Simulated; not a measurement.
# The cost of calculations on SnSi2H2Cl

SnSi2H2Cl (SMILES Cl[SiH]=[Si]=[SnH+]) has 6 atoms, and is taken here with a charge of +1 and with spin multiplicity 1. A run at the r²SCAN-D4/def2-SVP level (90 basis functions) needed 3.6 s, on 1 thread of an Arm Neoverse V2. Every run below took under ten seconds.

Neighbour distances include: Sn–Si 2.63 Å, Si–Cl 2.00 Å, Si–Si 2.30 Å, Sn–H 1.91 Å. Single points, run with an electronic-structure code. Each run used 1 thread of an Arm Neoverse V2.

| Method | Basis | Energy (hartree) | HOMO–LUMO gap (eV) | Wall time | Notes |
| --- | --- | --- | --- | --- | --- |
| r²SCAN-D4 | def2-SVP (90 functions) | −1254.05303 | 1.49 | 3.6 s | no search from other starts; core potential |
| HF | STO-3G (56 functions) | −6989.99342 | – | 1.5 s |  |

No ratio is drawn from the two times, since the runs differ in settings.

The r²SCAN-D4/def2-SVP run was launched with `dft run input.yaml --threads 1 --pin off --max-ram 2610MiB --events-out events.jsonl --progress --plain --runs-dir runs`.

Each time is the wall time of a single run on a host shared with other jobs, which makes it rough. The program was a development build of December 2026, and later builds may differ in speed. Unless noted, its times include a search for a lower state from other starts. The results hold for the settings shown, and need not be converged.
